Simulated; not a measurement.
# Si2NH5F2 at 2 levels of theory: results, times and hardware

Si2NH5F2 (SMILES F[SiH2]N[SiH2]F) has 10 atoms, and is taken here as neutral and with spin multiplicity 3, which need not be its ground state. A run at the PBE0/def2-TZVPD level (248 basis functions) finished in 16 s, on 4 threads of an Intel Xeon 6975P-C (Granite Rapids). Every run below took under a minute.

Neighbour distances: Si–F 1.60 Å, Si–N 1.71 Å, Si–H 1.48 Å, N–H 1.01 Å. Single points with forces, computed with an electronic-structure code. Hardware for each run: 4 threads of an Intel Xeon 6975P-C (Granite Rapids).

| Method | Basis | Energy (hartree) | Dipole (D) | Wall time | Notes |
| --- | --- | --- | --- | --- | --- |
| PBE0 | def2-TZVPD (248 functions) | −836.00012 | 1.94 | 16 s | restricted open-shell |
| ωB97M-V | cc-pVTZ (228 functions) | −836.35161 | 1.30 | 13 s | unrestricted |

No ratio is drawn from the two times, since the runs differ in settings.

The PBE0/def2-TZVPD run was launched with `dft run in.yaml --threads 4 --pin off --events-out ev --progress --plain --max-ram 10444MiB`.

Each time is the wall time of a single run on a host shared with other jobs, which makes it rough. The times of the program are those of a development build of December 2026. Unless noted, its times include a search for a lower state from other starts. Results belong to these settings; their convergence is not shown here.
